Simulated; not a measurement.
C2H5GaGe at 2 levels of theory: results, times and hardware

C2H5GaGe has 9 atoms, and is taken here as neutral and with spin multiplicity 1. A run at the r²SCAN-D4/def2-SVP level (117 basis functions) took 3.6 s, on 2 threads of an Intel Xeon Platinum 8375C (Ice Lake). Every run below took under ten seconds.

Neighbour distances include: Ga–Ge 2.68 Å, Ge–C 2.03 Å, C–C 1.33 Å, Ge–H 1.58 Å. No bond of normal length joins C2H4GaGe and H, which come within 1.90 Å. Single points, computed with an electronic-structure code. Each run used 2 threads of an Intel Xeon Platinum 8375C (Ice Lake).

Method     Basis                     Energy (hartree)  HOMO–LUMO gap (eV)  Wall time  Notes
r²SCAN-D4  def2-SVP (117 functions)  −4080.37913       3.04                3.6 s      no search from other starts
HF         STO-3G (51 functions)     −4030.13855       –                   4.2 s

No ratio is drawn from the two times, since the runs differ in settings.

The r²SCAN-D4/def2-SVP run was launched with:
    dft run input.yaml --threads 2 --pin off --max-ram 4350MiB --events-out events.jsonl --progress --plain --runs-dir runs

Each time is the wall time of a single run on a shared host, where other jobs can slow it. The times of the program are those of a development build of December 2026. Unless noted, its times include a search for a lower state from other starts. The results hold for the settings shown, and need not be converged.
